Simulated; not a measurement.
# How long does MP2 take for BNH3Cl?

BNH3Cl has 6 atoms, and is taken here with a charge of +1 and with spin multiplicity 2. A run at the MP2/def2-TZVPP level (146 basis functions) took 9.0 s, on 1 thread of an Arm Neoverse V2. Every run below took under a minute.

Neighbour distances: B–Cl 1.73 Å, B–N 1.48 Å, N–H 1.03 Å, B–H 1.19 Å. Single points, run with an electronic-structure code. Settings: def2-TZVPP (146 functions); unrestricted. Hardware for each run: 1 thread of an Arm Neoverse V2.

| Method | Energy (hartree) | Correlation energy (hartree) | Wall time | Notes |
| --- | --- | --- | --- | --- |
| PBE | −541.05629 | – | 12 s |  |
| HF | −540.17130 | – | 10 s |  |
| B3LYP | −541.37425 | – | 8.4 s |  |
| ωB97M-V | −541.28619 | – | 32 s |  |
| MP2 | −540.62123 | −0.44993 | 9.0 s | 7 frozen orbitals |

No ratio to PBE is drawn for B3LYP, ωB97M-V or MP2, because of searches for a lower state.

The MP2 run was launched with `dft run in.yaml --threads 1 --pin off --max-ram 3480MiB --events-out events.jsonl --progress --plain --runs-dir runs`.

Times are wall-clock times, each measured once on a host shared with other jobs, which makes it rough. The program was a development build of December 2026, and later builds may differ in speed. Unless noted, its times include a search for a lower state from other starts. The results hold for the settings shown, and need not be converged.
